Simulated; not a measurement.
What PBEsol and r²SCAN cost for TaAsO4

The system is a crystal of composition TaAsO4. A relaxation of cell and atoms at the r²SCAN+rVV10 level (6 atoms, 6×6×6 k mesh) finished in 3.0 min, on 2 threads of an Arm Neoverse V2. Every run below took under five minutes.

Starting cell: 6 atoms, space group I-4, edges of 6.112 Å, angles of 120.6°, 120.6° and 89°, 26.67 Å³ per atom. Relaxation of cell and atoms, run with an electronic-structure code. Settings: plane waves to 500 eV with PAW; a 6×6×6 k mesh; no spin polarisation. r²SCAN+rVV10 took 3.0 min on 2 threads of an Arm Neoverse V2. Result: relaxed volume 24.27 Å³/atom, gap 2.69 eV.

Starting cell: 6 atoms, space group I-4, edges of 4.950 Å, angles of 123.8°, 123.8° and 83.5°, 13.37 Å³ per atom. Relaxation of cell and atoms, run with an electronic-structure code. Further output: fields on a grid. Settings: plane waves to 420 eV with PAW; a 6×6×6 k mesh; no spin polarisation. PBEsol took 3.7 min on 2 threads of an Intel Xeon Platinum 8259CL (Cascade Lake). Result: relaxed volume 26.63 Å³/atom, gap 2.92 eV.

The r²SCAN+rVV10 run was launched with:
    dft run input.yaml --threads 2 --pin off --max-ram 2211MiB --backend cpu --events-out ev --progress --plain --runs-dir out

Each time is the wall time of a single run on a host shared with other jobs, which makes it rough. The program was a development build of December 2026, and later builds may differ in speed. Gaps are read on the k mesh, which can miss the band edges. Results belong to these settings; their convergence is not shown here.
